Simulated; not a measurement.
# How long does HSE06 take for In?

The system is a periodic cell of composition In. A run at the HSE06 level (1 atom, 11×11×13 k mesh) finished in 21 s, on one NVIDIA GB300 GPU and 8 threads of an Arm Neoverse V2.

Cell: 1 atom, edges of 3.321, 3.321 and 3.332 Å, angles of 121.5°, 121.5° and 86.2°, 25.58 Å³ per atom. Single points with forces and populations, computed with an electronic-structure code. Settings: an 11×11×13 k mesh; no spin polarisation.

| Method | Basis | Gap (eV) | Wall time | Hardware |
| --- | --- | --- | --- | --- |
| LDA | PAW, 420 eV | none | 6.6 s | 1 × NVIDIA H100 + 2 threads, AMD EPYC 7R13 (Zen 3) |
| PBE | PAW, 420 eV | none | 8.4 s | 1 × NVIDIA H100 + 2 threads, AMD EPYC 7R13 (Zen 3) |
| r²SCAN | PAW, 500 eV | none | 2.5 s | 1 × NVIDIA GB300 + 8 threads, Arm Neoverse V2 |
| HSE06 | PAW, 420 eV | none | 21 s | 1 × NVIDIA GB300 + 8 threads, Arm Neoverse V2 |
| PBE0 | PAW, 420 eV | none | 6.7 min | 1 × NVIDIA H100 + 2 threads, AMD EPYC 7R13 (Zen 3) |

No ratio to PBE is drawn for r²SCAN, HSE06 or PBE0, because of different hardware or settings or a GPU on a shared host.

The HSE06 run was launched with `dft run in.yaml --threads 8 --pin off --max-ram 118750MiB --runs-dir r --events-out ev --progress --plain --backend cuda --devices 0,`.

Times are wall-clock times, each measured once on a host shared with other jobs, which makes it rough. Other jobs may have used the GPU too. The times of the program are those of a development build of December 2026. Results belong to these settings; their convergence is not shown here.
